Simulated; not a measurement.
# What PBE and r²SCAN50 cost for GaSi2H7O2

GaSi2H7O2 has 12 atoms, and is taken here with a charge of +1 and with spin multiplicity 2. A run at the r²SCAN50-D3(BJ)/cc-pVTZ-DK level (269 basis functions) finished in 5.5 min, on 4 threads of an Arm Neoverse V1.

Neighbour distances: Ga–O 1.77 Å, Si–O 1.63 Å, Ga–H 1.54 Å, Si–H 1.49 Å. Single points with forces, computed with an electronic-structure code. Settings: unrestricted. Each one ran with 4 threads of an Arm Neoverse V1.
- PBE-D3(BJ)-ATM (def2-TZVPD, 283 functions): 46 s; energy −2657.59524 hartree
- r²SCAN50-D3(BJ) (cc-pVTZ-DK, 269 functions): 5.5 min; energy −2678.36370 hartree

No cost ratio is given, since the runs differ in settings.

The r²SCAN50-D3(BJ)/cc-pVTZ-DK run was launched with `dft run in.yaml --threads 4 --pin off --events-out ev --progress --plain --max-ram 10444MiB`.

Times are wall-clock times, each measured once on a shared host, where other jobs can slow it. The times of the program are those of a development build of December 2026. Unless noted, its times include a search for a lower state from other starts. Results belong to these settings; their convergence is not shown here.
